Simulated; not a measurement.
# Timings for CH5AlFSi: HF and r²SCAN

CH5AlFSi (SMILES [CH3][Al]([F])[SiH2+]) has 9 atoms, and is taken here with a charge of +1 and with spin multiplicity 1. A run at the r²SCAN-D4/def2-SVP level (89 basis functions) took 1.3 s, on 1 thread of an Intel Xeon 6975P-C (Granite Rapids). Every run below took under ten seconds.

Neighbour distances include: Al–Si 2.51 Å, Al–F 1.65 Å, Al–C 1.96 Å, Si–H 1.48 to 1.49 Å. Single points, run with an electronic-structure code. Each one ran with 1 thread of an Intel Xeon 6975P-C (Granite Rapids).

| Method | Basis | Energy (hartree) | HOMO–LUMO gap (eV) | Wall time | Notes |
| --- | --- | --- | --- | --- | --- |
| r²SCAN-D4 | def2-SVP (89 functions) | −672.23099 | 2.85 | 1.3 s | no search from other starts |
| HF | STO-3G (33 functions) | −662.83375 | – | 0.14 s |  |

No cost ratio is given, since the runs differ in settings.

The r²SCAN-D4/def2-SVP run was launched with `dft run input.yaml --threads 1 --pin off --max-ram 2610MiB --events-out events.jsonl --progress --plain --runs-dir runs`.

Each time is the wall time of a single run on a shared host, where other jobs can slow it. The program was a development build of December 2026, and later builds may differ in speed. Unless noted, its times include a search for a lower state from other starts. The results hold for the settings shown, and need not be converged.
